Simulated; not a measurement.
# Timings for C4H10B4: PBE, CCSD(T) and more

C4H10B4 has 18 atoms, and is taken here as neutral and with spin multiplicity 1. A run at the CCSD(T)/def2-SVP level (162 basis functions) finished in 31 s, on 4 threads of an AMD EPYC 7B13 (Zen 3), building on an earlier run. Every run below took under a minute.

Neighbour distances include: C–C 1.35 to 1.48 Å, B–C 1.53 to 1.78 Å, B–B 1.74 to 1.79 Å, C–H 1.10 to 1.11 Å. Single points, run with an electronic-structure code. Settings: no search from other starts. Hardware for each run: 4 threads of an AMD EPYC 7B13 (Zen 3).

| Method | Basis | Energy (hartree) | Correlation energy (hartree) | HOMO–LUMO gap (eV) | Dipole (D) | Wall time | Notes |
| --- | --- | --- | --- | --- | --- | --- | --- |
| PBE-D4 | def2-TZVP (308 functions) | −257.54578 | – | 4.08 | 1.40 | 3.9 s | started from an earlier run; also forces |
| r²SCAN-D4 | def2-TZVP (308 functions) | −257.75411 | – | 4.40 | – | 5.5 s | started from an earlier run |
| HF | STO-3G (50 functions) | −252.83391 | – | 13.76 | – | 0.25 s |  |
| B3LYP-D4 | def2-TZVP (308 functions) | −257.95095 | – | 5.56 | – | 4.6 s | started from an earlier run |
| LC-ωPBE | def2-TZVP (308 functions) | −257.71780 | – | 10.61 | – | 3.9 s | started from an earlier run |
| PBE0-D4 | def2-TZVP (308 functions) | −257.59371 | – | 5.96 | – | 5.5 s | started from an earlier run |
| B2PLYP | def2-TZVP (308 functions) | −257.63931 | – | – | – | 8.5 s | 8 frozen orbitals; started from an earlier run |
| MP2 | def2-TZVP (308 functions) | −257.14345 | −1.09099 | – | – | 8.0 s | 8 frozen orbitals; started from an earlier run |
| CCSD(T) | def2-SVP (162 functions) | −256.82805 | −1.04150 | – | – | 31 s | 8 frozen orbitals; started from an earlier run |

No ratio to PBE-D4/def2-TZVP is drawn for the higher levels, since the runs differ in settings.

The CCSD(T)/def2-SVP run was launched with `dft run in.yaml --threads 4 --pin off --events-out ev --progress --plain --max-ram 4787MiB`.

Each time is the wall time of a single run on a host shared with other jobs, which makes it rough. The times of the program are those of a development build of December 2026. Results belong to these settings; their convergence is not shown here.
